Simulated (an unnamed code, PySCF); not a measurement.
# How long does CCSD(T) take for C4H5N3O2?

C4H5N3O2 (SMILES CC(=O)Oc1ncn[nH]1) has 14 atoms, and is taken here as neutral and with spin multiplicity 1. A run at the CCSD(T)/def2-SVP level (151 basis functions) took 59 s in the unnamed code, on 4 threads of an Arm Neoverse V1.

Neighbour distances include: C–O 1.20 to 1.37 Å, N–N 1.35 Å, C–N 1.31 to 1.36 Å, C–C 1.50 Å. Single points, computed with the unnamed code. Each one ran with 4 threads of an Arm Neoverse V1.

| Method | Basis | Energy (hartree) | Correlation energy (hartree) | HOMO–LUMO gap (eV) | Dipole (D) | Wall time | Notes |
| --- | --- | --- | --- | --- | --- | --- | --- |
| PBE0 | def2-SVPD (226 functions) | −469.30511 | – | 6.54 | 3.32 | 6.9 s | also forces |
| MP2 | def2-TZVPP (349 functions) | −469.32358 | −1.68817 | – | – | 11 s | 9 frozen orbitals |
| CCSD(T) | def2-SVP (151 functions) | −468.54282 | −1.45255 | – | – | 59 s | 9 frozen orbitals |

No ratio to PBE0/def2-SVPD is drawn for MP2/def2-TZVPP or CCSD(T)/def2-SVP, since the runs differ in settings.

Another geometry was used too. Neighbour distances include: C–O 1.20 to 1.35 Å, N–N 1.34 Å, C–N 1.31 to 1.35 Å, C–C 1.50 Å. TDDFT calculations with polarisability, run with PySCF 2.14.0 (with in-house routines). Settings: density fitting. Each one ran with 1 thread of an Arm Neoverse V2.

| Method | Basis | Lowest singlet excitation (eV) | HOMO–LUMO gap (eV) | Notes |
| --- | --- | --- | --- | --- |
| PBE | pcseg-1 (151 functions) | 5.14 | 4.79 | 1 singlet and 5 triplets; Tamm–Dancoff; continuum solvent, water |
| PBE0 | def2-SVPD (226 functions) | 5.73 | 6.60 | 6 singlets and 2 triplets |

Neighbour distances include: C–O 1.20 to 1.35 Å, N–N 1.34 Å, C–N 1.31 to 1.35 Å, C–C 1.50 Å. Single point, run with the unnamed code. Settings: def2-SVP (151 functions); no search from other starts. r²SCAN-D4 took 2.1 s on 4 threads of an Arm Neoverse V1. Result: energy −469.54299 hartree.

The CCSD(T)/def2-SVP run was launched with `dft run input.yaml --threads 4 --pin off --max-ram 7830MiB --events-out events.jsonl --progress --plain --runs-dir runs`.

Times are wall-clock times, each measured once on a shared host, where other jobs can slow it. The unnamed code was a development build of December 2026, and later builds may differ in speed. Unless noted, its times include a search for a lower state from other starts. Results belong to these settings; their convergence is not shown here.
